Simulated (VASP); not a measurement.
# La3AgSnS7: results and run times by method

The system is a periodic cell of composition La3AgSnS7. A run at the r²SCAN level (24 atoms, 3×3×5 k mesh) took 7.7 min in VASP, on one NVIDIA H100 GPU and 1 MPI rank on an AMD EPYC 7R13 (Zen 3). Every run below took under ten minutes.

Cell: 24 atoms, space group P6_3, edges of 10.477, 10.477 and 6.071 Å, angles of 90°, 90° and 120°, 24.05 Å³ per atom. Single points with forces, stress and field gradients, computed with VASP 6.6.1. Settings: a 3×3×5 k mesh; no spin polarisation. Each one ran with one NVIDIA H100 GPU and 1 MPI rank on an AMD EPYC 7R13 (Zen 3).
- PBE (plane waves to 400 eV with PAW (Ag, La, S, Sn_d)): 4.7 min; gap 1.97 eV, pressure −0.1 GPa, largest force 0.067 eV/Å
- r²SCAN (plane waves to 440 eV with PAW (Ag, La, S, Sn_d)): 7.7 min; gap 2.32 eV, pressure −0.7 GPa, largest force 0.346 eV/Å

No cost ratio is given, since the runs differ in settings. The time of r²SCAN includes a first step with PBE, which took 2.8 min. A busy host probably lengthened the runs of PBE and r²SCAN.

Each step of the r²SCAN run was launched with `mpirun -np 1 vasp_std > vasp.out`.

Each time is the wall time of a single run on a host shared with other jobs, which makes it rough. Other jobs may have used the GPU too. Gaps are read on the k mesh, which can miss the band edges. Results belong to these settings; their convergence is not shown here.
